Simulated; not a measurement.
# CHSSi: results and run times by method

CHSSi (SMILES [SiH+]=C=S) has 4 atoms, and is taken here with a charge of +1 and with spin multiplicity 3, which need not be its ground state. A run at the CCSD(T)/def2-TZVPP level (129 basis functions) finished in 34 s, on 1 thread of an Arm Neoverse V2.

Neighbour distances: C–S 1.52 Å, Si–C 1.77 Å, Si–H 1.49 Å. Single point, computed with an electronic-structure code. Settings: def2-TZVPP (129 functions); unrestricted. CCSD(T) (11 frozen orbitals) took 34 s on 1 thread of an Arm Neoverse V2. Result: energy −725.00523 hartree, correlation energy −0.42426 hartree.

⟨S²⟩ of the unrestricted determinant reaches 2.35, against 2.00 for a pure spin state. The T1 diagnostic reaches 0.054, so coupled cluster is less dependable here than usual.

Another geometry was used too. Neighbour distances: C–S 1.53 Å, Si–C 1.85 Å, Si–H 1.46 Å. Single point, run with an electronic-structure code. Settings: def2-SVP (55 functions); unrestricted; no search from other starts. r²SCAN-D4 took 2.3 s on 1 thread of an Arm Neoverse V2. Result: energy −725.65013 hartree.

The CCSD(T)/def2-TZVPP run was launched with `dft run input.yaml --threads 1 --pin off --max-ram 2610MiB --events-out events.jsonl --progress --plain --runs-dir runs`.

Each time is the wall time of a single run on a shared host, where other jobs can slow it. The program was a development build of December 2026, and later builds may differ in speed. Unless noted, its times include a search for a lower state from other starts. Results belong to these settings; their convergence is not shown here.
